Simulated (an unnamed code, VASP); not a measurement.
# What r²SCAN cost for TlGaSe2

The system is a crystal of composition TlGaSe2. A relaxation of cell and atoms at the r²SCAN+rVV10 level (8 atoms, 6×4×4 k mesh) needed 2.5 min in the unnamed code, on 4 threads of an Arm Neoverse V1.

Starting cell: 8 atoms, space group Pmmn, edges of 3.710, 5.877 and 8.769 Å, angles of 90°, 23.90 Å³ per atom. Relaxation of cell and atoms, computed with the unnamed code. Settings: plane waves to 500 eV with PAW; a 6×4×4 k mesh; no spin polarisation. r²SCAN+rVV10 took 2.5 min on 4 threads of an Arm Neoverse V1. Result: relaxed volume 24.57 Å³/atom, gap 0.15 eV.

The cell is the same as at the start above. Single point with forces and stress, computed with VASP 6.6.1. Settings: plane waves to 500 eV with PAW (Ga_d, Se, Tl_d); a 6×4×4 k mesh; no spin polarisation; PBEsol. Result: no gap, pressure 0.0 GPa, largest force 0.011 eV/Å.

The r²SCAN+rVV10 run was launched with `dft run input.yaml --threads 4 --pin off --max-ram 4608MiB --backend cpu --events-out ev --progress --plain --runs-dir out`.

Each time is the wall time of a single run on a shared host, where other jobs can slow it. The unnamed code was a development build of December 2026, and later builds may differ in speed. Gaps are read on the k mesh, which can miss the band edges. The results hold for the settings shown, and need not be converged.
